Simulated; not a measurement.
# What PBE0 and CCSD(T) cost for LiBTe

LiBTe (SMILES [Li-]1[B]=[Te+]1) has 3 atoms, and is taken here as neutral and with spin multiplicity 3, which need not be its ground state. A run at the CCSD(T)/def2-TZVPP level (100 basis functions) took 16 s, on 1 thread of an Intel Xeon 6975P-C (Granite Rapids).

Neighbour distances: B–Te 2.09 Å, Li–Te 2.52 Å, Li–B 2.29 Å. Single points, run with an electronic-structure code. Settings: unrestricted; core potential. Each run used 1 thread of an Intel Xeon 6975P-C (Granite Rapids).

| Method | Basis | Energy (hartree) | Correlation energy (hartree) | Dipole (D) | Wall time | Notes |
| --- | --- | --- | --- | --- | --- | --- |
| PBE0 | def2-TZVPD (113 functions) | −300.27425 | – | 5.35 | 4.5 s | also forces |
| CCSD(T) | def2-TZVPP (100 functions) | −299.65060 | −0.56234 | – | 16 s | 5 frozen orbitals |

No ratio is drawn from the two times, since the runs differ in settings.

The CCSD(T)/def2-TZVPP run was launched with `dft run input.yaml --threads 1 --pin off --max-ram 2610MiB --events-out events.jsonl --progress --plain --runs-dir runs`.

Each time is the wall time of a single run on a shared host, where other jobs can slow it. The program was a development build of December 2026, and later builds may differ in speed. Unless noted, its times include a search for a lower state from other starts. Results belong to these settings; their convergence is not shown here.
